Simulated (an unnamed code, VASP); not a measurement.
# Timings for P2NHF4: PBE and r²SCAN

The system is a periodic cell of composition P2NHF4. A relaxation of cell and atoms at the r²SCAN-D3(BJ) level (32 atoms, 4×4×2 k mesh) needed 4.5 min in the unnamed code, on 8 threads of an Arm Neoverse V1.

Starting cell: 32 atoms, space group P2_1/c, edges of 8.558, 4.731 and 14.005 Å, angles of 90°, 120.5° and 90°, 15.26 Å³ per atom. Relaxation of cell and atoms, computed with the unnamed code. Settings: plane waves to 500 eV with PAW; a 4×4×2 k mesh; no spin polarisation. r²SCAN-D3(BJ) took 4.5 min on 8 threads of an Arm Neoverse V1. Result: relaxed volume 14.06 Å³/atom, gap 5.13 eV.

Starting cell: 32 atoms, space group P2_1/c, edges of 8.690, 4.720 and 13.825 Å, angles of 90°, 120.2° and 90°, 15.32 Å³ per atom. Relaxation of the atoms, run with the unnamed code. Further output: populations, fields on a grid and field gradients. Settings: plane waves to 420 eV with PAW; a 3×5×2 k mesh; no spin polarisation. PBE took 6.3 min on 1 thread of an Intel Xeon Platinum 8259CL (Cascade Lake). Result: gap 4.81 eV.

Cell: 32 atoms, space group P2_1/c, edges of 8.690, 4.720 and 13.825 Å, angles of 90°, 120.2° and 90°, 15.32 Å³ per atom. Single point with forces, stress and field gradients, run with VASP 6.6.1. Settings: plane waves to 520 eV with PAW (F, H, N, P); a 3×5×2 k mesh; no spin polarisation; r²SCAN. Result: gap 5.26 eV, pressure −2.7 GPa, largest force 0.743 eV/Å.

The forces show that the atoms are well away from equilibrium.

The r²SCAN-D3(BJ) run was launched with `dft run input.yaml --threads 8 --pin off --max-ram 16384MiB --backend cpu --events-out ev --progress --plain --runs-dir out`.

Times are wall-clock times, each measured once on a host shared with other jobs, which makes it rough. The times of the unnamed code are those of a development build of December 2026. Gaps are read on the k mesh, which can miss the band edges. The results hold for the settings shown, and need not be converged.
